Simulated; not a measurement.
# What HF and r²SCAN cost for CH3NSiZn

CH3NSiZn (SMILES [CH2]1N=[SiH][Zn]1) has 7 atoms, and is taken here as neutral and with spin multiplicity 1. A run at the r²SCAN-D4/def2-SVP level (92 basis functions) needed 1.9 s, on 2 threads of an Arm Neoverse V1. Every run below took under ten seconds.

Neighbour distances include: Zn–Si 2.62 Å, Zn–C 2.23 Å, Si–N 1.65 Å, C–N 1.32 Å. Single points, run with an electronic-structure code. Each run used 2 threads of an Arm Neoverse V1.
- r²SCAN-D4 (def2-SVP, 92 functions; no search from other starts): 1.9 s; energy −2162.95866 hartree
- HF (STO-3G, 40 functions): 1.1 s; energy −2135.58166 hartree

No cost ratio is given, since the runs differ in settings.

The r²SCAN-D4/def2-SVP run was launched with `dft run input.yaml --threads 2 --pin off --max-ram 4350MiB --events-out events.jsonl --progress --plain --runs-dir runs`.

Times are wall-clock times, each measured once on a shared host, where other jobs can slow it. The program was a development build of December 2026, and later builds may differ in speed. Unless noted, its times include a search for a lower state from other starts. The results hold for the settings shown, and need not be converged.
